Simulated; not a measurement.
# The cost of calculations on MgScPt2

The system is a crystal of composition MgScPt2. A relaxation of cell and atoms at the r²SCAN level (4 atoms, 12×12×12 k mesh) finished in 2.5 min, on 1 thread of an Arm Neoverse N1. Every run below took under five minutes.

Starting cell: 4 atoms, space group Fm-3m, edges of 4.555 Å, angles of 60°, 16.71 Å³ per atom. Relaxations of cell and atoms, run with an electronic-structure code. Settings: a 12×12×12 k mesh; no spin polarisation.

| Method | Basis | Relaxed volume (Å³/atom) | Gap (eV) | Wall time | Hardware |
| --- | --- | --- | --- | --- | --- |
| PBE | PAW, 420 eV | 17.04 | none | 37 s | 1 thread, Arm Neoverse V2 |
| r²SCAN | PAW, 500 eV | 16.65 | none | 2.5 min | 1 thread, Arm Neoverse N1 |

No cost ratio is given, since the runs differ in hardware and settings.

The r²SCAN run was launched with `dft run input.yaml --threads 1 --pin off --max-ram 2560MiB --backend cpu --events-out ev --progress --plain --runs-dir out`.

Times are wall-clock times, each measured once on a host shared with other jobs, which makes it rough. The program was a development build of December 2026, and later builds may differ in speed. Results belong to these settings; their convergence is not shown here.
